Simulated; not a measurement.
# CH2SSi: results and run times by method

CH2SSi has 5 atoms, and is taken here with a charge of +1 and with spin multiplicity 2. A run at the r²SCAN-D4/def2-SVP level (60 basis functions) finished in 3.9 s, on 1 thread of an Arm Neoverse V2. Every run below took under ten seconds.

Neighbour distances: C–S 1.71 Å, Si–C 1.84 Å, S–H 1.35 Å, C–H 1.09 Å. Single points, computed with an electronic-structure code. Settings: unrestricted. Each one ran with 1 thread of an Arm Neoverse V2.
- r²SCAN-D4 (def2-SVP, 60 functions; no search from other starts): 3.9 s; energy −726.29383 hartree
- HF (STO-3G, 25 functions): 0.28 s; energy −717.08604 hartree

No ratio is drawn from the two times, since the runs differ in settings.

The r²SCAN-D4/def2-SVP run was launched with `dft run input.yaml --threads 1 --pin off --max-ram 2610MiB --events-out events.jsonl --progress --plain --runs-dir runs`.

Each time is the wall time of a single run on a host shared with other jobs, which makes it rough. The times of the program are those of a development build of December 2026. Unless noted, its times include a search for a lower state from other starts. Results belong to these settings; their convergence is not shown here.
